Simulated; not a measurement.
# What PBE and CCSDT(Q) cost for CoSi

CoSi has 2 atoms, and is taken here with a charge of +1 and with spin multiplicity 7, which need not be its ground state. A run at the CCSDT(Q)/def2-TZVPP level (106 basis functions) took 57 s, on one NVIDIA H100 GPU and 2 threads of an AMD EPYC 7R13 (Zen 3). Every run below took under five minutes.

Neighbour distances: Co–Si 2.36 Å. Single points, run with an electronic-structure code. Settings: unrestricted.

| Method | Basis | Energy (hartree) | Correlation energy (hartree) | Wall time | Hardware | Notes |
| --- | --- | --- | --- | --- | --- | --- |
| PBE | def2-TZVPP (106 functions) | −1671.43400 | – | 6.5 s | 1 × NVIDIA H100 + 2 threads, AMD EPYC 7R13 (Zen 3) |  |
| r²SCAN | def2-TZVPP (106 functions) | −1671.78762 | – | 25 s | 1 × NVIDIA H100 + 2 threads, AMD EPYC 7R13 (Zen 3) |  |
| HF | def2-TZVPP (106 functions) | −1670.00996 | – | 25 s | 1 thread, AMD EPYC 7R13 (Zen 3) |  |
| B3LYP | def2-TZVPP (106 functions) | −1671.88064 | – | 11 s | 1 × NVIDIA H100 + 2 threads, AMD EPYC 7R13 (Zen 3) |  |
| PBE0 | def2-TZVPP (106 functions) | −1671.48324 | – | 12 s | 1 × NVIDIA H100 + 2 threads, AMD EPYC 7R13 (Zen 3) |  |
| ωB97M-V | def2-TZVPP (106 functions) | −1671.72505 | – | 4.9 s | 1 × NVIDIA H100 + 2 threads, AMD EPYC 7R13 (Zen 3) |  |
| B2PLYP | def2-TZVPP (106 functions) | −1671.42685 | – | 5.5 s | 1 × NVIDIA H100 + 2 threads, AMD EPYC 7R13 (Zen 3) | 14 frozen orbitals |
| RPA@PBE | def2-TZVPP (106 functions) | −1670.45894 | −0.51251 | 21 s | 1 × NVIDIA H100 + 2 threads, AMD EPYC 7R13 (Zen 3) | 14 frozen orbitals |
| CCSD(T) | def2-TZVPP (106 functions) | −1670.31315 | −0.30318 | 98 s | 1 × NVIDIA H100 + 2 threads, AMD EPYC 7R13 (Zen 3) | 14 frozen orbitals |
| CCSD(T) | def2-QZVPP (170 functions) | −1670.36949 | −0.32227 | 73 s | 1 × NVIDIA H100 + 2 threads, AMD EPYC 7R13 (Zen 3) | 14 frozen orbitals |
| CCSDT(Q) | def2-TZVPP (106 functions) | −1670.31506 | −0.30509 | 57 s | 1 × NVIDIA H100 + 2 threads, AMD EPYC 7R13 (Zen 3) | 14 frozen orbitals |

No ratio to PBE/def2-TZVPP is drawn for the higher levels, because of different settings or searches for a lower state. CCSDT(Q)/def2-TZVPP lies 1.91 millihartree below CCSD(T)/def2-TZVPP.

The CCSDT(Q)/def2-TZVPP run was launched with `dft run in.yaml --threads 2 --pin off --events-out ev --progress --plain --max-ram 24576MiB --backend cuda --devices 0, --max-vram 18GiB`.

Each time is the wall time of a single run on a host shared with other jobs, which makes it rough. Other jobs may have used the GPU too. The program was a development build of December 2026, and later builds may differ in speed. Unless noted, its times include a search for a lower state from other starts. The results hold for the settings shown, and need not be converged.
